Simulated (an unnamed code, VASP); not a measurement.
# What r²SCAN cost for Zr2Te3O

The system is a crystal of composition Zr2Te3O. A run at the r²SCAN level (6 atoms, 12×8×4 k mesh) took 72 s in the unnamed code, on 1 thread of an Intel Xeon 6975P-C (Granite Rapids).

Starting cell: 12 atoms, space group Pc, edges of 9.375, 5.843 and 6.947 Å, angles of 90°, 92.7° and 90°, 31.68 Å³ per atom. Relaxation of cell and atoms, computed with VASP 6.6.1. Settings: plane waves to 600 eV with PAW (O, Te, Zr_sv); a 2×4×4 k mesh; no spin polarisation; PBE. Result: relaxed volume 31.36 Å³/atom, no gap.

Another cell: 6 atoms, space group Pmm2, edges of 3.384, 5.403 and 9.875 Å, angles of 90°, 30.09 Å³ per atom. Single point with forces and stress, run with the unnamed code. Settings: plane waves to 500 eV with PAW; a 12×8×4 k mesh; no spin polarisation. r²SCAN took 72 s on 1 thread of an Intel Xeon 6975P-C (Granite Rapids). Result: no gap, pressure −0.4 GPa, largest force 0.264 eV/Å.

The r²SCAN run was launched with `dft run input.yaml --threads 1 --pin off --max-ram 2560MiB --backend cpu --events-out ev --progress --plain --runs-dir out`.

Each time is the wall time of a single run on a host shared with other jobs, which makes it rough. The times of the unnamed code are those of a development build of December 2026. Results belong to these settings; their convergence is not shown here.
